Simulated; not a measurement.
# The cost of calculations on C6H9BO

C6H9BO (SMILES BC1=C(OC)C=CC1) has 17 atoms, and is taken here as neutral and with spin multiplicity 1. A run at the r²SCAN-D4/def2-SVP level (157 basis functions) finished in 2.1 s, on 4 threads of an Arm Neoverse V1. Every run below took under ten seconds.

Neighbour distances include: C–O 1.34 to 1.41 Å, C–C 1.34 to 1.52 Å, B–C 1.52 Å, C–H 1.07 to 1.09 Å. Single points, run with an electronic-structure code. Each one ran with 4 threads of an Arm Neoverse V1.
- r²SCAN-D4 (def2-SVP, 157 functions; no search from other starts): 2.1 s; energy −333.63066 hartree
- HF (STO-3G, 49 functions): 0.22 s; energy −327.83411 hartree

No cost ratio is given, since the runs differ in settings.

The r²SCAN-D4/def2-SVP run was launched with `dft run input.yaml --threads 4 --pin off --max-ram 7830MiB --events-out events.jsonl --progress --plain --runs-dir runs`.

Times are wall-clock times, each measured once on a host shared with other jobs, which makes it rough. The times of the program are those of a development build of December 2026. Unless noted, its times include a search for a lower state from other starts. The results hold for the settings shown, and need not be converged.
